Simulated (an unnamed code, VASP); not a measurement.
# B3SbAs2 at 4 levels of theory: results, times and hardware

The system is a crystal of composition B3SbAs2. A run at the HSE06 level (6 atoms, 6×6×6 k mesh) finished in 12 min in the unnamed code, on 4 threads of an Intel Xeon at 2.5 GHz (Skylake/Cascade Lake).

Cell: 6 atoms, space group I-4m2, edges of 7.833 Å, angles of 154.2°, 154.2° and 36.7°, 15.10 Å³ per atom. Single points with forces, stress and bands on a path, computed with the unnamed code. Settings: no spin polarisation. Each run used 4 threads of an Intel Xeon at 2.5 GHz (Skylake/Cascade Lake).

| Method | Basis | k mesh | Gap (eV) | Pressure (GPa) | Largest force (eV/Å) | Wall time | Notes |
| --- | --- | --- | --- | --- | --- | --- | --- |
| PBE | PAW, 420 eV | 10×10×10 | 0.85 | 1.8 | 0.027 | 20 s |  |
| r²SCAN | PAW, 500 eV | 10×10×10 | 0.99 | 0.0 | 0.002 | 50 s | also fields on a grid |
| HSE06 | PAW, 420 eV | 6×6×6 | 1.45 | −1.3 | 0.023 | 12 min |  |
| PBE0 | PAW, 420 eV | 6×6×6 | 2.11 | −1.4 | 0.027 | 11 min |  |

No ratio to PBE is drawn for r²SCAN, HSE06 or PBE0, since the runs differ in settings.

Starting cell: 6 atoms, space group I-4m2, edges of 7.871 Å, angles of 154.2°, 154.2° and 36.7°, 15.33 Å³ per atom. Relaxation of cell and atoms, computed with VASP 6.6.1. Settings: plane waves to 550 eV with PAW (As, B, Sb); a 10×10×10 k mesh; no spin polarisation; r²SCAN. Result: relaxed volume 15.14 Å³/atom, gap 0.99 eV.

The HSE06 run was launched with `dft run input.yaml --threads 4 --pin off --max-ram 6451MiB --backend cpu --events-out ev --progress --plain --runs-dir out`.

Times are wall-clock times, each measured once on a shared host, where other jobs can slow it. The unnamed code was a development build of December 2026, and later builds may differ in speed. Gaps are read on the k mesh, which can miss the band edges. Results belong to these settings; their convergence is not shown here.
